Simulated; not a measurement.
What HF and r²SCAN cost for CH9B3N4

CH9B3N4 (SMILES CB1NBNBN1N) has 17 atoms, and is taken here as neutral and with spin multiplicity 1. A run at the r²SCAN-D4/def2-SVP level (157 basis functions) took 6.6 s, on 2 threads of an Arm Neoverse N1. Every run below took under ten seconds.

Neighbour distances include: N–N 1.43 Å, B–N 1.41 to 1.43 Å, B–C 1.59 Å, N–H 1.01 to 1.02 Å. Single points, computed with an electronic-structure code. Each one ran with 2 threads of an Arm Neoverse N1.

Method     Basis                     Energy (hartree)  HOMO–LUMO gap (eV)  Wall time  Notes
r²SCAN-D4  def2-SVP (157 functions)  −336.85670        5.01                6.6 s      no search from other starts
HF         STO-3G (49 functions)     −331.02359        –                   0.58 s

No ratio is drawn from the two times, since the runs differ in settings.

The r²SCAN-D4/def2-SVP run was launched with:
    dft run input.yaml --threads 2 --pin off --max-ram 5220MiB --events-out events.jsonl --progress --plain --runs-dir runs

Each time is the wall time of a single run on a host shared with other jobs, which makes it rough. The times of the program are those of a development build of December 2026. Unless noted, its times include a search for a lower state from other starts. Results belong to these settings; their convergence is not shown here.
